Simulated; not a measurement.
# C3H8BN: results and run times by method

C3H8BN (SMILES BNC(=C)C) has 13 atoms, and is taken here as neutral and with spin multiplicity 1. A run at the CCSD(T)/def2-TZVPP level (267 basis functions) finished in 2.3 min, on 4 threads of an Arm Neoverse V2.

Neighbour distances include: C–N 1.40 Å, B–N 1.39 Å, C–C 1.33 to 1.49 Å, N–H 1.01 Å. Single points, run with an electronic-structure code. Each one ran with 4 threads of an Arm Neoverse V2.

| Method | Basis | Energy (hartree) | Correlation energy (hartree) | HOMO–LUMO gap (eV) | Dipole (D) | Wall time | Notes |
| --- | --- | --- | --- | --- | --- | --- | --- |
| PBE-D4 | def2-TZVPP (267 functions) | −198.55324 | – | 4.19 | 1.20 | 2.3 s | also forces |
| r²SCAN-D4 | def2-TZVPP (267 functions) | −198.70078 | – | 4.62 | 1.05 | 3.8 s | also forces |
| PBE0-D4 | def2-TZVPP (267 functions) | −198.58108 | – | 6.13 | – | 2.2 s |  |
| ωB97M-V | def2-TZVPP (267 functions) | −198.72118 | – | 10.15 | 0.96 | 9.5 s | also forces |
| ωB97X-V | def2-TZVPP (267 functions) | −198.76475 | – | 10.44 | – | 7.0 s |  |
| B2PLYP | def2-TZVPP (267 functions) | −198.64098 | – | – | – | 4.5 s | 5 frozen orbitals |
| MP2 | def2-QZVPP (525 functions) | −198.36314 | −0.86750 | – | – | 27 s | 5 frozen orbitals |
| CCSD(T) | def2-TZVPP (267 functions) | −198.38287 | −0.89659 | – | – | 2.3 min | 5 frozen orbitals |

On like hardware and at like settings, r²SCAN-D4/def2-TZVPP took about 1.7 times as long as PBE-D4/def2-TZVPP, and ωB97M-V/def2-TZVPP about 4.2 times. No ratio to PBE-D4/def2-TZVPP is drawn for the other higher levels, since the runs differ in settings.

The CCSD(T)/def2-TZVPP run was launched with `dft run in.yaml --threads 4 --pin off --events-out ev --progress --plain --max-ram 10444MiB`.

Times are wall-clock times, each measured once on a host shared with other jobs, which makes it rough. The times of the program are those of a development build of December 2026. Unless noted, its times include a search for a lower state from other starts. Results belong to these settings; their convergence is not shown here.
